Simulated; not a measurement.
# Ba8MgHf8O24: results and run times by method

The system is a supercell of composition Ba8MgHf8O24. A run at the HSE06 level (41 atoms, 1×1×1 shifted k mesh) needed 3.7 min, on 7 threads of an Arm Neoverse V2.

Cell: 41 atoms, edges of 8.315 Å, angles of 90°, 14.02 Å³ per atom. Single point with forces, populations and analysis of states, computed with an electronic-structure code. Settings: plane waves to 420 eV with PAW; a 1×1×1 shifted k mesh; no spin polarisation; symmetry off. HSE06 took 3.7 min on 7 threads of an Arm Neoverse V2. Result: gap 0.61 eV, largest force 0.094 eV/Å.

At one k point in this cell, the results of HSE06 may be off.

Starting cell: 41 atoms, edges of 8.315 Å, angles of 90°, 14.02 Å³ per atom. Its atoms' positions may differ from those above. Relaxation of the atoms, computed with an electronic-structure code. Further output: populations. Settings: plane waves to 420 eV with PAW; a 1×1×1 shifted k mesh; no spin polarisation; symmetry off. PBEsol took 51 s on 7 threads of an Arm Neoverse V2. Result: gap 0.24 eV.

The HSE06 run was launched with `dft run in.yaml --threads 7 --pin off --max-ram 13300MiB --runs-dir r --events-out ev --progress --plain`.

Times are wall-clock times, each measured once on a host shared with other jobs, which makes it rough. The program was a development build of December 2026, and later builds may differ in speed. Gaps lie between the cell's highest filled and lowest empty level on the k mesh. The 1×1×1 mesh is coarse, and a denser one would cost more. Results belong to these settings; their convergence is not shown here.
